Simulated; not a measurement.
# How long does CCSD(T) take for CH3FO2W?

CH3FO2W has 8 atoms, and is taken here as neutral and with spin multiplicity 1. A run at the CCSD(T)/def2-SVP level (103 basis functions) took 18 s, on 2 threads of an Arm Neoverse V2. Every run below took under a minute.

Neighbour distances include: W–F 1.90 Å, W–O 1.84 to 2.06 Å, W–C 1.89 Å, C–O 1.30 Å. Single points, run with an electronic-structure code. Settings: core potential. Each one ran with 2 threads of an Arm Neoverse V2.

| Method | Basis | Energy (hartree) | Correlation energy (hartree) | Wall time | Notes |
| --- | --- | --- | --- | --- | --- |
| MP2 | def2-TZVPP (222 functions) | −356.68120 | −1.36645 | 6.0 s | 4 frozen orbitals |
| CCSD(T) | def2-SVP (103 functions) | −355.99604 | −1.07330 | 18 s | 4 frozen orbitals |

No cost ratio is given, since the runs differ in settings.

The CCSD(T)/def2-SVP run was launched with `dft run input.yaml --threads 2 --pin off --max-ram 5220MiB --events-out events.jsonl --progress --plain --runs-dir runs`.

Times are wall-clock times, each measured once on a host shared with other jobs, which makes it rough. The times of the program are those of a development build of December 2026. Unless noted, its times include a search for a lower state from other starts. The results hold for the settings shown, and need not be converged.
